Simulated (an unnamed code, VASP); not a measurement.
# How long does r²SCAN take for Na3CrF6?

The system is a crystal of composition Na3CrF6. A run at the r²SCAN level (20 atoms, 5×4×3 k mesh) took 27 s in the unnamed code, on 6 threads of an Intel Xeon Platinum 8488C (Sapphire Rapids).

Cell: 20 atoms, space group P2_1/c, edges of 5.491, 5.702 and 9.601 Å, angles of 90°, 124.5° and 90°, 12.39 Å³ per atom. Single point with forces, stress, populations and field gradients, computed with VASP 6.6.1. Settings: plane waves to 520 eV with PAW (Cr_pv, F, Na_pv); a 5×4×3 k mesh; spin-polarised; PBEsol+U (U = 3.7 eV on Cr). Result: gap 4.19 eV, pressure 0.8 GPa, largest force 0.166 eV/Å, net moment 6.00 μB.

Cell: 20 atoms, space group P2_1/c, edges of 5.491, 5.702 and 9.601 Å, angles of 90°, 124.5° and 90°, 12.39 Å³ per atom. Single point with forces and stress, run with the unnamed code. Settings: plane waves to 500 eV with PAW (an earlier set); a 5×4×3 k mesh; no spin polarisation. r²SCAN took 27 s on 6 threads of an Intel Xeon Platinum 8488C (Sapphire Rapids). Result: no gap, pressure −0.8 GPa, largest force 0.166 eV/Å.

The r²SCAN run was launched with `dft run input.yaml --threads 6 --pin off --max-ram 14336MiB --backend cpu --events-out ev --progress --plain --runs-dir out`.

Each time is the wall time of a single run on a host shared with other jobs, which makes it rough. The times of the unnamed code are those of a development build of December 2026. Gaps are read on the k mesh, which can miss the band edges. The results hold for the settings shown, and need not be converged.
